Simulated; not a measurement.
# The cost of calculations on AlB2H4Cl

AlB2H4Cl has 8 atoms, and is taken here as neutral and with spin multiplicity 1. A run at the CCSD(T)/def2-TZVPP level (202 basis functions) took 29 s, on 2 threads of an Intel Xeon 6975P-C (Granite Rapids). Every run below took under a minute.

Neighbour distances include: Al–Cl 2.26 Å, B–Cl 2.00 Å, Al–B 2.05 to 2.23 Å, B–B 1.59 Å. Single points, run with an electronic-structure code. Settings: def2-TZVPP (202 functions). Each run used 2 threads of an Intel Xeon 6975P-C (Granite Rapids).
- PBE-D4: 3.2 s; energy −754.36625 hartree
- r²SCAN-D4: 5.0 s; energy −754.68425 hartree
- B3LYP-D4: 3.5 s; energy −754.83085 hartree
- PBE0-D4: 4.3 s; energy −754.43971 hartree, HOMO–LUMO gap 5.26 eV
- ωB97M-V: 8.0 s; energy −754.69782 hartree
- CCSD(T) (12 frozen orbitals): 29 s; energy −753.70238 hartree, correlation energy −0.56944 hartree

No ratio to PBE-D4 is drawn for the higher levels, because of possibly different loads on the hosts.

The CCSD(T) run was launched with `dft run in.yaml --threads 2 --pin off --events-out ev --progress --plain --max-ram 4352MiB`.

Times are wall-clock times, each measured once on a shared host, where other jobs can slow it. The program was a development build of December 2026, and later builds may differ in speed. Unless noted, its times include a search for a lower state from other starts. Results belong to these settings; their convergence is not shown here.
